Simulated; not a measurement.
What PBE and RPA@PBE cost for C10H23BN2

C10H23BN2 has 36 atoms, and is taken here as neutral and with spin multiplicity 1. A run at the RPA@PBE/def2-SVP level (297 basis functions) needed 21 s, on 4 threads of an Arm Neoverse V2, building on an earlier run. Every run below took under a minute.

Neighbour distances include: C–N 1.34 to 1.45 Å, B–N 1.61 to 1.62 Å, C–C 1.50 to 1.54 Å, B–C 1.61 Å. Single points, computed with an electronic-structure code. Settings: no search from other starts. Each run used 4 threads of an Arm Neoverse V2.

Method     Basis                      Energy (hartree)  Correlation energy (hartree)  HOMO–LUMO gap (eV)  Wall time  Notes
PBE-D4     def2-SVP (297 functions)   −528.25181        –                             4.20                7.0 s      started from an earlier run
r²SCAN-D4  def2-TZVP (541 functions)  −529.19576        –                             4.56                26 s       started from an earlier run
HF         6-31G (163 functions)      −525.46371        –                             13.02               3.0 s
B3LYP-D4   6-31G (163 functions)      −529.24799        –                             5.89                5.5 s
PBE0-D4    def2-SVP (297 functions)   −528.34044        –                             6.33                13 s       started from an earlier run
MP2        def2-SVP (297 functions)   −527.18339        −1.86824                      –                   14 s       13 frozen orbitals; started from an earlier run
RPA@PBE    def2-SVP (297 functions)   −528.28747        −3.07254                      –                   21 s       13 frozen orbitals; started from an earlier run

With matching settings and hardware, B3LYP-D4/6-31G took about 1.9 times as long as HF/6-31G. No ratio to HF/6-31G is drawn for PBE0-D4/def2-SVP, MP2/def2-SVP or RPA@PBE/def2-SVP, since the runs differ in settings.

The RPA@PBE/def2-SVP run was launched with:
    dft run in.yaml --threads 4 --pin off --events-out ev --progress --plain --max-ram 6963MiB

Times are wall-clock times, each measured once on a shared host, where other jobs can slow it. The times of the program are those of a development build of December 2026. Results belong to these settings; their convergence is not shown here.
